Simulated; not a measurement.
# CH3BClMg: results and run times by method

CH3BClMg has 7 atoms, and is taken here with a charge of −1 and with spin multiplicity 1. A run at the r²SCAN-D4/def2-SVPD level (112 basis functions) finished in 1.9 s, on 2 threads of an Arm Neoverse V1. Every run below took under ten seconds.

Neighbour distances include: Mg–Cl 2.47 Å, B–Cl 1.94 Å, Mg–C 2.04 Å, Mg–B 2.65 Å. Single points, computed with an electronic-structure code. Hardware for each run: 2 threads of an Arm Neoverse V1.
- r²SCAN-D4 (def2-SVPD, 112 functions; no search from other starts): 1.9 s; energy −724.73656 hartree
- HF (STO-3G, 31 functions): 0.12 s; energy −715.07453 hartree

No ratio is drawn from the two times, since the runs differ in settings.

The r²SCAN-D4/def2-SVPD run was launched with `dft run input.yaml --threads 2 --pin off --max-ram 4350MiB --events-out events.jsonl --progress --plain --runs-dir runs`.

Times are wall-clock times, each measured once on a shared host, where other jobs can slow it. The program was a development build of December 2026, and later builds may differ in speed. Unless noted, its times include a search for a lower state from other starts. Results belong to these settings; their convergence is not shown here.
